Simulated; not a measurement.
# The cost of calculations on Si2H3BrF2

Si2H3BrF2 (SMILES F[Si](F)([SiH3])Br) has 8 atoms, and is taken here as neutral and with spin multiplicity 1. A run at the CCSD(T)/def2-TZVPP level (236 basis functions) needed 90 s, on 4 threads of an Intel Xeon Platinum 8581C (Emerald Rapids).

Neighbour distances: Si–Br 2.20 Å, Si–Si 2.33 Å, Si–F 1.59 Å, Si–H 1.48 Å. Single points, run with an electronic-structure code. Each one ran with 4 threads of an Intel Xeon Platinum 8581C (Emerald Rapids).

| Method | Basis | Energy (hartree) | Correlation energy (hartree) | HOMO–LUMO gap (eV) | Dipole (D) | Wall time | Notes |
| --- | --- | --- | --- | --- | --- | --- | --- |
| LDA | def2-TZVPP (236 functions) | −3347.76406 | – | 6.07 | – | 0.80 s |  |
| BLYP-D4 | def2-TZVPP (236 functions) | −3354.94093 | – | 6.17 | – | 1.2 s |  |
| B97M-V | def2-TZVPP (236 functions) | −3354.24260 | – | 6.66 | – | 4.5 s |  |
| r²SCAN-D4 | def2-TZVPP (236 functions) | −3354.77961 | – | 6.71 | 1.81 | 2.5 s | also forces |
| HSE06-D4 | def2-TZVPP (236 functions) | −3354.18052 | – | 7.44 | – | 2.7 s |  |
| LC-ωPBE | def2-TZVPP (236 functions) | −3354.27863 | – | 13.01 | – | 1.9 s |  |
| PBE0-D4 | def2-TZVPP (236 functions) | −3354.19763 | – | 8.21 | – | 2.4 s |  |
| PBE-QIDH | def2-TZVPP (236 functions) | −3353.69271 | – | – | – | 4.0 s | 21 frozen orbitals |
| MP2 | aug-cc-pVDZ (163 functions) | −3351.85717 | −0.78165 | – | – | 6.0 s | no frozen orbitals; also forces |
| RPA@PBE | def2-TZVPP (236 functions) | −3352.72135 | −1.58774 | – | – | 3.3 s | 21 frozen orbitals |
| CCSD(T) | def2-TZVPP (236 functions) | −3352.28481 | −1.07474 | – | – | 90 s | 21 frozen orbitals |

At the same numerical settings on the same kind of machine, PBE-QIDH/def2-TZVPP took about 3.3 times as long as BLYP-D4/def2-TZVPP, RPA@PBE/def2-TZVPP about 2.8 times and CCSD(T)/def2-TZVPP about 75 times. No ratio to BLYP-D4/def2-TZVPP is drawn for r²SCAN-D4/def2-TZVPP or MP2/aug-cc-pVDZ, since the runs differ in settings.

The CCSD(T)/def2-TZVPP run was launched with `dft run in.yaml --threads 4 --pin off --events-out ev --progress --plain --max-ram 10444MiB`.

Times are wall-clock times, each measured once on a host shared with other jobs, which makes it rough. The program was a development build of December 2026, and later builds may differ in speed. Unless noted, its times include a search for a lower state from other starts. The results hold for the settings shown, and need not be converged.
